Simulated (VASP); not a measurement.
# How long does r²SCAN take for MoTc?

The system is a crystal of composition MoTc. A run at the r²SCAN level (2 atoms, 11×11×7 k mesh) took 1.8 min in VASP, with 1 MPI rank on an Intel Xeon 6975P-C (Granite Rapids). Every run below took under five minutes.

Cell: 2 atoms, space group Cmmm, edges of 2.724, 2.724 and 4.422 Å, angles of 90°, 90° and 110.7°, 15.35 Å³ per atom. Single points with forces and stress, run with VASP 6.6.1. Settings: no spin polarisation.
- LDA (plane waves to 500 eV with PAW (Mo_sv, Tc_pv); 11×11×7 mesh; also fields on a grid): 81 s with 1 MPI rank on an AMD EPYC (Zen 3); no gap, pressure −15.4 GPa
- PBEsol (plane waves to 500 eV with PAW (Mo_sv, Tc_pv); 9×9×5 mesh): 36 s with 1 MPI rank on an AMD EPYC 7R43 (Zen 3); no gap, pressure −11.6 GPa
- r²SCAN (plane waves to 520 eV with PAW (Mo_sv, Tc_pv); 11×11×7 mesh; also fields on a grid): 1.8 min with 1 MPI rank on an Intel Xeon 6975P-C (Granite Rapids); no gap, pressure −5.8 GPa

No ratio to LDA is drawn for r²SCAN, since the runs differ in hardware and settings. The time of r²SCAN includes a first step with PBE, which took 21 s.

Each step of the r²SCAN run was launched with `mpirun -np 1 vasp_std > vasp.out`.

Each time is the wall time of a single run on a host shared with other jobs, which makes it rough. Results belong to these settings; their convergence is not shown here.
